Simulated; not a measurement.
The cost of calculations on B4N3H7O

B4N3H7O (SMILES BB1NBNB(O)N1) has 15 atoms, and is taken here as neutral and with spin multiplicity 1. A run at the CCSD(T)/def2-SVP level (147 basis functions) took 90 s, on 2 threads of an Intel Xeon at 2.5 GHz (Skylake/Cascade Lake). Every run below took under five minutes.

Neighbour distances include: B–O 1.38 Å, B–N 1.43 to 1.45 Å, B–B 1.70 Å, O–H 0.97 Å. Single points, computed with an electronic-structure code. Each run used 2 threads of an Intel Xeon at 2.5 GHz (Skylake/Cascade Lake).

Method   Basis                       Energy (hartree)  Correlation energy (hartree)  Wall time  Notes
MP2      def2-TZVPP (346 functions)  −342.67663        −1.22903                      34 s       8 frozen orbitals
CCSD(T)  def2-SVP (147 functions)    −342.14450        −1.08460                      90 s       8 frozen orbitals

No cost ratio is given, since the runs differ in settings.

Another geometry was used too. Neighbour distances include: B–O 1.37 Å, B–N 1.41 to 1.43 Å, B–B 1.66 Å, O–H 0.96 Å. Single point, computed with an electronic-structure code. Settings: def2-SVP (147 functions); no search from other starts. r²SCAN-D4 took 5.1 s on 2 threads of an Intel Xeon at 2.5 GHz (Skylake/Cascade Lake). Result: energy −342.90814 hartree, HOMO–LUMO gap 4.14 eV.

The CCSD(T)/def2-SVP run was launched with:
    dft run input.yaml --threads 2 --pin off --max-ram 5220MiB --events-out events.jsonl --progress --plain --runs-dir runs

Each time is the wall time of a single run on a host shared with other jobs, which makes it rough. The program was a development build of December 2026, and later builds may differ in speed. Unless noted, its times include a search for a lower state from other starts. The results hold for the settings shown, and need not be converged.
